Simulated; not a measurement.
# Ni2H: results and run times by method

Ni2H has 3 atoms, and is taken here with a charge of +1 and with spin multiplicity 1. A run at the PBE0-D4/def2-TZVP level (96 basis functions) needed 6.0 s, on 4 threads of an Arm Neoverse N1.

Neighbour distances: Ni–Ni 2.18 Å, Ni–H 1.56 Å. Single points, run with an electronic-structure code. Settings: def2-TZVP (96 functions). Hardware for each run: 4 threads of an Arm Neoverse N1.

| Method | Energy (hartree) | HOMO–LUMO gap (eV) | Wall time | Notes |
| --- | --- | --- | --- | --- |
| PBE-D4 | −3016.47212 | – | 2.7 s | no search from other starts; started from an earlier run |
| r²SCAN-D4 | −3016.88665 | – | 7.0 s | no search from other starts; started from an earlier run |
| PBE0-D4 | −3016.40710 | 2.70 | 6.0 s |  |

No ratio to PBE-D4 is drawn for r²SCAN-D4 or PBE0-D4, because of different settings or a start from an earlier run.

The PBE0-D4 run was launched with `dft run in.yaml --threads 4 --pin off --events-out ev --progress --plain --max-ram 3916MiB`.

Each time is the wall time of a single run on a host shared with other jobs, which makes it rough. The times of the program are those of a development build of December 2026. Unless noted, its times include a search for a lower state from other starts. The results hold for the settings shown, and need not be converged.
